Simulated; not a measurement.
# Cr3B4 at 2 levels of theory: results, times and hardware

The system is a crystal of composition Cr3B4. A run at the r²SCAN level (7 atoms, 12×12×4 k mesh) took 18 s, on 1 thread of an Intel Xeon at 2.7 GHz. Every run below took under five minutes.

Starting cell: 7 atoms, space group P-3m1, edges of 2.561, 2.561 and 10.106 Å, angles of 90°, 90° and 120°, 8.20 Å³ per atom. Relaxation of cell and atoms, run with an electronic-structure code. Further output: populations. Settings: plane waves to 420 eV with PAW; a 7×7×2 k mesh; spin-polarised. PBE took 2.4 min on 1 thread of an Intel Xeon at 2.7 GHz. Result: relaxed volume 8.55 Å³/atom, no gap.

Another cell: 7 atoms, space group P-3m1, edges of 2.864, 2.864 and 8.423 Å, angles of 90°, 90° and 120°, 8.55 Å³ per atom. Single point with forces and stress, computed with an electronic-structure code. Settings: plane waves to 500 eV with PAW; a 12×12×4 k mesh; no spin polarisation. r²SCAN took 18 s on 1 thread of an Intel Xeon at 2.7 GHz. Result: no gap, pressure −3.8 GPa, largest force 0.209 eV/Å.

The r²SCAN run was launched with `dft run input.yaml --threads 1 --pin off --max-ram 2560MiB --backend cpu --events-out ev --progress --plain --runs-dir out`.

Times are wall-clock times, each measured once on a shared host, where other jobs can slow it. The times of the program are those of a development build of December 2026. Some runs may not have reached the lowest state. The results hold for the settings shown, and need not be converged.
